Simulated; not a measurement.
# What HF and CCSD(T) cost for GeHOF

GeHOF has 4 atoms, and is taken here with a charge of +1 and with spin multiplicity 4, which need not be its ground state. A run at the CCSD(T)/cc-pVDZ level (60 basis functions) took 9.5 s, on 1 thread of an AMD EPYC 7R13 (Zen 3). Every run below took under ten seconds.

Neighbour distances: Ge–F 1.74 Å, Ge–O 1.81 Å, Ge–H 1.57 Å. Single points, run with an electronic-structure code. Settings: cc-pVDZ (60 functions). Each one ran with 1 thread of an AMD EPYC 7R13 (Zen 3).

| Method | Energy (hartree) | Correlation energy (hartree) | Wall time | Notes |
| --- | --- | --- | --- | --- |
| HF | −2249.80267 | – | 2.3 s | unrestricted |
| CCSD(T) | −2250.19762 | −0.40404 | 9.5 s | 16 frozen orbitals; restricted open-shell |

No ratio is drawn from the two times, since the runs differ in settings.

The CCSD(T) run was launched with `dft run in.yaml --threads 1 --pin off --events-out ev --progress --plain --max-ram 4096MiB --backend cpu`.

Times are wall-clock times, each measured once on a shared host, where other jobs can slow it. The times of the program are those of a development build of December 2026. Unless noted, its times include a search for a lower state from other starts. Results belong to these settings; their convergence is not shown here.
